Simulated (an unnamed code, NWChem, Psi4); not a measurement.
# Timings for C2H4O2: PBE, CCSD(T) and more

C2H4O2 has 8 atoms, and is taken here as neutral and with spin multiplicity 1. A run at the CCSD(T)/cc-pVQZ level (340 basis functions) took 7.5 s in the unnamed code, on one NVIDIA H100 GPU and 2 threads of an AMD EPYC 7R13 (Zen 3).

Neighbour distances: C–O 1.21 to 1.44 Å, C–H 1.09 to 1.10 Å. Single points, run with the unnamed code.

| Method | Basis | Energy (hartree) | Correlation energy (hartree) | HOMO–LUMO gap (eV) | Wall time | Hardware | Notes |
| --- | --- | --- | --- | --- | --- | --- | --- |
| PBE | cc-pVQZ (340 functions) | −228.91266 | – | 5.37 | 2.5 s | 1 × NVIDIA H100 + 2 threads, AMD EPYC 7R13 (Zen 3) |  |
| r²SCAN | cc-pVQZ (340 functions) | −229.04914 | – | – | 2.6 s | 1 × NVIDIA H100 + 2 threads, AMD EPYC 7R13 (Zen 3) |  |
| HF | cc-pVQZ (340 functions) | −227.89116 | – | – | 53 s | 1 thread, AMD EPYC 7R13 (Zen 3) | unrestricted |
| B3LYP | cc-pVQZ (340 functions) | −229.17518 | – | – | 3.1 s | 1 × NVIDIA H100 + 2 threads, AMD EPYC 7R13 (Zen 3) |  |
| PBE0 | cc-pVQZ (340 functions) | −228.91261 | – | 8.23 | 3.0 s | 1 × NVIDIA H100 + 2 threads, AMD EPYC 7R13 (Zen 3) |  |
| ωB97M-V | cc-pVQZ (340 functions) | −229.08739 | – | 13.00 | 6.0 s | 1 × NVIDIA H100 + 2 threads, AMD EPYC 7R13 (Zen 3) |  |
| B2PLYP | cc-pVQZ (340 functions) | −229.02063 | – | – | 4.5 s | 1 × NVIDIA H100 + 2 threads, AMD EPYC 7R13 (Zen 3) | 4 frozen orbitals |
| RPA@PBE | cc-pVQZ (340 functions) | −229.20442 | −1.36639 | – | 4.1 s | 1 × NVIDIA H100 + 2 threads, AMD EPYC 7R13 (Zen 3) | 4 frozen orbitals |
| MRCISD+Q(8,8) | cc-pVDZ (76 functions) | −228.47973 | – | – | 15 s | 1 × NVIDIA H100 + 2 threads, AMD EPYC 7R13 (Zen 3) | frozen core |
| CCSD(T) | cc-pVQZ (340 functions) | −228.79703 | −0.90586 | – | 7.5 s | 1 × NVIDIA H100 + 2 threads, AMD EPYC 7R13 (Zen 3) | 4 frozen orbitals |
| BCCD(T) | cc-pVQZ (340 functions) | −228.79737 | −0.90620 | – | 13 s | 1 × NVIDIA H100 + 2 threads, AMD EPYC 7R13 (Zen 3) | 4 frozen orbitals |
| CCSDT(Q) | cc-pVDZ (76 functions) | −228.49392 | −0.69005 | – | 10 s | 1 × NVIDIA H100 + 2 threads, AMD EPYC 7R13 (Zen 3) | 4 frozen orbitals |
| CCSDTQ | STO-3G (24 functions) | −225.05500 | −0.25787 | – | 66 s | 1 thread, AMD EPYC 7R13 (Zen 3) | 4 frozen orbitals |

No ratio to PBE/cc-pVQZ is drawn for the higher levels, because of different hardware or settings or a GPU on a shared host.

Another geometry was used too. Neighbour distances: C–O 1.20 to 1.43 Å, C–H 1.09 to 1.10 Å. Single points, computed with Psi4 1.11. Settings: 6-311+G** (112 functions).

| Method | Energy (hartree) | Correlation energy (hartree) | HOMO–LUMO gap (eV) | Dipole (D) | Notes |
| --- | --- | --- | --- | --- | --- |
| PBE | −228.87576 | – | 5.53 | 1.90 | also forces |
| r²SCAN | −229.01286 | – | 6.13 | 1.94 | also forces |
| HF | −227.85513 | – | 14.61 | 2.02 | also forces |
| HSE06 | −228.89775 | – | 7.55 | 1.92 |  |
| B2PLYP | −228.93210 | – | – | – | 4 frozen orbitals; density fitting for correlation |
| MP2 | −228.53908 | −0.68395 | – | – | 4 frozen orbitals |
| MP3 | −228.54680 | −0.69167 | – | – | 4 frozen orbitals |
| CCSD | −228.56023 | −0.70510 | – | – | 4 frozen orbitals |

MP2 gives 97 % of the correlation energy of CCSD.

Neighbour distances at the start: C–O 1.21 to 1.44 Å, C–H 1.10 to 1.12 Å. Geometry optimisations, computed with the unnamed code.

| Method | Basis | Energy (hartree) | Dipole (D) | Wall time | Hardware | Notes |
| --- | --- | --- | --- | --- | --- | --- |
| PBE-D4 | def2-SVP (76 functions) | −228.63873 | 1.77 | 4.1 s | 2 threads, Arm Neoverse V1 |  |
| r²SCAN-D4 | def2-TZVPP (180 functions) | −229.04155 | 1.91 | 15 s | 4 threads, Arm Neoverse V1 |  |
| B3LYP-D4 | def2-TZVPP (180 functions) | −229.17266 | 1.94 | 12 s | 4 threads, Arm Neoverse V1 |  |
| B2PLYP | def2-TZVPP (180 functions) | −228.99532 | – | 1.7 min | 4 threads, AMD EPYC (Zen 3) | 4 frozen orbitals |

No ratio to PBE-D4/def2-SVP is drawn for r²SCAN-D4/def2-TZVPP, B3LYP-D4/def2-TZVPP or B2PLYP/def2-TZVPP, since the runs differ in hardware and settings.

Neighbour distances: C–O 1.20 to 1.43 Å, C–H 1.09 to 1.10 Å. Single points, computed with NWChem 7.3.0. Settings: 6-311+G** (112 functions).

| Method | Energy (hartree) | Correlation energy (hartree) | HOMO–LUMO gap (eV) | Dipole (D) | Notes |
| --- | --- | --- | --- | --- | --- |
| revPBE | −229.06711 | – | 5.55 | 1.90 | also forces |
| r²SCAN | −229.01287 | – | 6.13 | 1.94 | also forces |
| HF | −227.85513 | – | 14.61 | 2.02 | also forces |
| PBE0 | −228.87713 | – | 8.34 | 1.92 | also forces |
| B2PLYP | −228.93210 | – | – | – | 4 frozen orbitals |
| MP2 | −228.53908 | −0.68395 | – | – | 4 frozen orbitals; also forces |
| CCSD(T) | −228.58619 | −0.73106 | – | – | 4 frozen orbitals |

MP2 gives 94 % of the correlation energy of CCSD(T).

The CCSD(T)/cc-pVQZ run was launched with `dft run in.yaml --threads 2 --pin off --events-out ev --progress --plain --max-ram 15360MiB --backend cuda --devices 0, --max-vram 18GiB`.

Times are wall-clock times, each measured once on a shared host, where other jobs can slow it. Other jobs may have used the GPU too. The unnamed code was a development build of December 2026, and later builds may differ in speed. Unless noted, its times include a search for a lower state from other starts. Results belong to these settings; their convergence is not shown here.
